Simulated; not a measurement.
How long does CCSD(T) take for Si2H3BrF?

Si2H3BrF (SMILES F[SiH]([SiH2])Br) has 7 atoms, and is taken here as neutral and with spin multiplicity 2. A run at the CCSD(T)/def2-SVP level (97 basis functions) finished in 12 s, on 2 threads of an Intel Xeon 6975P-C (Granite Rapids). Every run below took under a minute.

Neighbour distances: Si–Br 2.22 Å, Si–Si 2.32 Å, Si–F 1.63 Å, Si–H 1.49 Å. Single points, computed with an electronic-structure code. Settings: unrestricted. Each run used 2 threads of an Intel Xeon 6975P-C (Granite Rapids).

Method   Basis                       Energy (hartree)  Correlation energy (hartree)  Dipole (D)  Wall time  Notes
PBE0     def2-TZVPD (210 functions)  −3254.27691       –                             1.72        7.5 s      also forces
MP2      def2-TZVPP (205 functions)  −3252.35447       −0.74380                      –           4.2 s      20 frozen orbitals
CCSD(T)  def2-SVP (97 functions)     −3251.59067       −0.63746                      –           12 s       20 frozen orbitals

No ratio to PBE0/def2-TZVPD is drawn for MP2/def2-TZVPP or CCSD(T)/def2-SVP, since the runs differ in settings.

Another geometry was used too. Neighbour distances: Si–Br 2.23 Å, Si–Si 2.27 Å, Si–F 1.62 Å, Si–H 1.45 to 1.46 Å. Single point, run with an electronic-structure code. Settings: def2-SVP (97 functions); unrestricted; no search from other starts. r²SCAN-D4 took 1.6 s on 2 threads of an Intel Xeon 6975P-C (Granite Rapids). Result: energy −3254.16233 hartree.

The CCSD(T)/def2-SVP run was launched with:
    dft run input.yaml --threads 2 --pin off --max-ram 4350MiB --events-out events.jsonl --progress --plain --runs-dir runs

Each time is the wall time of a single run on a host shared with other jobs, which makes it rough. The program was a development build of December 2026, and later builds may differ in speed. Unless noted, its times include a search for a lower state from other starts. The results hold for the settings shown, and need not be converged.
